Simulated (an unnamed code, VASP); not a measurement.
Timings for SrSn23O48: PBEsol and HSE06

The system is a supercell of composition SrSn23O48. A run at the HSE06 level (72 atoms, 1×1×1 shifted k mesh) needed 33 s in the unnamed code, on one NVIDIA GB300 GPU and 8 threads of an Arm Neoverse V2.

Cell: 72 atoms, edges of 9.538, 9.538 and 9.636 Å, angles of 90°, 12.18 Å³ per atom. Single point with forces, populations and analysis of states, computed with the unnamed code. Settings: plane waves to 420 eV with PAW; a 1×1×1 shifted k mesh; no spin polarisation; symmetry off. HSE06 took 33 s on one NVIDIA GB300 GPU and 8 threads of an Arm Neoverse V2. Result: gap 0.35 eV, largest force 0.297 eV/Å.

At one k point in this cell, the results of HSE06 may be off.

The cell is the same as above. Single point with forces and stress, computed with VASP 6.6.1. Settings: plane waves to 520 eV with PAW (O, Sn_d, Sr_sv); a 1×1×1 shifted k mesh; no spin polarisation; symmetry off. PBEsol result: gap 0.18 eV, pressure 4.6 GPa, largest force 0.080 eV/Å.

The HSE06 run was launched with:
    dft run in.yaml --threads 8 --pin off --max-ram 118750MiB --runs-dir r --events-out ev --progress --plain --backend cuda --devices 0,

Each time is the wall time of a single run on a shared host, where other jobs can slow it. Other jobs may have used the GPU too. The times of the unnamed code are those of a development build of December 2026. Gaps lie between the cell's highest filled and lowest empty level on the k mesh. Results belong to these settings; their convergence is not shown here.
